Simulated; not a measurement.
# The cost of calculations on Sn4Ge3Te

The system is a crystal of composition Sn4Ge3Te. A run at the r²SCAN level (8 atoms, 6×6×8 k mesh) finished in 81 s, on 1 thread of an Intel Xeon 6975P-C (Granite Rapids). Every run below took under five minutes.

Cell: 8 atoms, space group Cmmm, edges of 7.297, 7.297 and 4.145 Å, angles of 90°, 90° and 108.7°, 26.13 Å³ per atom. Single points with forces and stress, run with an electronic-structure code. Settings: a 6×6×8 k mesh; no spin polarisation. Each run used 1 thread of an Intel Xeon 6975P-C (Granite Rapids).
- PBE (plane waves to 420 eV with PAW; also bands on a path, DOS, Bader charges, populations and fields on a grid): 3.1 min; no gap, pressure 0.0 GPa, largest force 0.000 eV/Å
- r²SCAN (plane waves to 500 eV with PAW): 81 s; no gap, pressure −1.8 GPa, largest force 0.078 eV/Å

No ratio is drawn from the two times, since the runs differ in settings.

The r²SCAN run was launched with `dft run input.yaml --threads 1 --pin off --max-ram 2560MiB --backend cpu --events-out ev --progress --plain --runs-dir out`.

Each time is the wall time of a single run on a host shared with other jobs, which makes it rough. The program was a development build of December 2026, and later builds may differ in speed. The results hold for the settings shown, and need not be converged.
